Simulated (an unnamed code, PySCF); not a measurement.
# The cost of calculations on SiH2O2Cl

SiH2O2Cl (SMILES O[Si](O)Cl) has 6 atoms, and is taken here as neutral and with spin multiplicity 2. A run at the CCSD(T)/def2-QZVPP level (314 basis functions) took 33 s in the unnamed code, on one NVIDIA H100 GPU and 2 threads of an AMD EPYC 7R13 (Zen 3).

Neighbour distances: Si–Cl 2.07 Å, Si–O 1.63 to 1.64 Å, O–H 0.96 Å. Single points, run with the unnamed code. Settings: unrestricted.

| Method | Basis | Energy (hartree) | Correlation energy (hartree) | Dipole (D) | Wall time | Hardware | Notes |
| --- | --- | --- | --- | --- | --- | --- | --- |
| PBE-D4 | def2-TZVPP (174 functions) | −901.05556 | – | 2.01 | 3.4 s | 2 threads, AMD EPYC 7R13 (Zen 3) | also forces |
| r²SCAN-D4 | def2-TZVPP (174 functions) | −901.42226 | – | 2.05 | 7.5 s | 2 threads, AMD EPYC 7R13 (Zen 3) | also forces |
| B3LYP-D4 | def2-TZVPP (174 functions) | −901.58614 | – | 2.01 | 6.5 s | 2 threads, AMD EPYC 7R13 (Zen 3) | also forces |
| PBE0-D4 | def2-TZVPP (174 functions) | −901.11690 | – | – | 4.5 s | 2 threads, AMD EPYC 7R13 (Zen 3) |  |
| ωB97M-V | def2-TZVPP (174 functions) | −901.46008 | – | 2.02 | 16 s | 2 threads, AMD EPYC 7R13 (Zen 3) | also forces |
| B2PLYP | def2-TZVPP (174 functions) | −901.20231 | – | – | 6.5 s | 2 threads, AMD EPYC 7R13 (Zen 3) | 12 frozen orbitals |
| CCSD(T) | def2-TZVPP (174 functions) | −900.35577 | −0.81545 | – | 16 s | 1 × NVIDIA H100 + 2 threads, AMD EPYC 7R13 (Zen 3) | 12 frozen orbitals |
| CCSD(T) | def2-QZVPP (314 functions) | −900.45257 | −0.88235 | – | 33 s | 1 × NVIDIA H100 + 2 threads, AMD EPYC 7R13 (Zen 3) | 12 frozen orbitals |

No ratio to PBE-D4/def2-TZVPP is drawn for the higher levels, because of different hardware or settings or searches for a lower state. A busy host probably lengthened the runs of CCSD(T)/def2-TZVPP and CCSD(T)/def2-QZVPP.

Another geometry was used too. Neighbour distances: Si–Cl 2.08 Å, Si–O 1.63 Å, O–H 0.96 Å. Single points, run with PySCF 2.14.0. Settings: unrestricted.

| Method | Basis | Energy (hartree) | Correlation energy (hartree) | Dipole (D) | Hardware | Notes |
| --- | --- | --- | --- | --- | --- | --- |
| PBE | cc-pVDZ (74 functions) | −900.93682 | – | 0.87 | 1 thread, Intel Xeon Platinum 8488C (Sapphire Rapids) | also forces |
| HF | def2-SVP (74 functions) | −899.06769 | – | 1.79 | 1 thread, Intel Xeon Platinum 8488C (Sapphire Rapids) | also forces |
| PBE0 | def2-SVP (74 functions) | −900.64628 | – | 1.20 | 1 thread, Intel Xeon Platinum 8488C (Sapphire Rapids) | also forces |
| B2PLYP | 6-311+G** (116 functions) | −901.11514 | – | – | 1 thread, Intel Xeon Platinum 8488C (Sapphire Rapids) | 12 frozen orbitals |
| MP2 | ma-def2-TZVP (164 functions) | −900.29068 | −0.75304 | – | 1 thread, Arm Neoverse V2 | 12 frozen orbitals; density fitting with cc-pvqz-jkfit |

The CCSD(T)/def2-QZVPP run was launched with `dft run in.yaml --threads 2 --pin off --events-out ev --progress --plain --max-ram 32768MiB --backend cuda --devices 0, --max-vram 18GiB`.

Times are wall-clock times, each measured once on a shared host, where other jobs can slow it. Other jobs may have used the GPU too. The times of the unnamed code are those of a development build of December 2026. Unless noted, its times include a search for a lower state from other starts. The results hold for the settings shown, and need not be converged.
